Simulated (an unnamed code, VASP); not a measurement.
# Si216C at 2 levels of theory: results, times and hardware

The system is a supercell of composition Si216C. A run at the HSE06 level (217 atoms, 1×1×1 shifted k mesh) took 3.4 min in the unnamed code, on one NVIDIA H100 GPU and 11 threads of an AMD EPYC 7R13 (Zen 3).

Cell: 217 atoms, edges of 16.298 Å, angles of 90°, 19.95 Å³ per atom. Single point with forces, populations, fields on a grid and analysis of states, run with the unnamed code. Settings: plane waves to 420 eV with PAW; a 1×1×1 shifted k mesh; no spin polarisation; symmetry off. HSE06 took 3.4 min on one NVIDIA H100 GPU and 11 threads of an AMD EPYC 7R13 (Zen 3). Result: gap 1.01 eV, largest force 0.322 eV/Å.

Cell: 217 atoms, edges of 16.298 Å, angles of 90°, 19.95 Å³ per atom. Its atoms' positions may differ from those above. Single point with forces, stress and fields on a grid, computed with VASP 6.6.1. Settings: plane waves to 520 eV with PAW (C, Si); a 1×1×1 shifted k mesh; no spin polarisation; symmetry off. PBEsol result: gap 0.50 eV, pressure 0.0 GPa, largest force 0.062 eV/Å.

A busy host probably lengthened the run of PBEsol.

The HSE06 run was launched with `dft run in.yaml --threads 11 --pin off --max-ram 161500MiB --runs-dir r --events-out ev --progress --plain --backend cuda --devices 0, --max-vram 75GiB`.

Each time is the wall time of a single run on a host shared with other jobs, which makes it rough. Other jobs may have used the GPU too. The times of the unnamed code are those of a development build of December 2026. Gaps lie between the cell's highest filled and lowest empty level on the k mesh. Results belong to these settings; their convergence is not shown here.
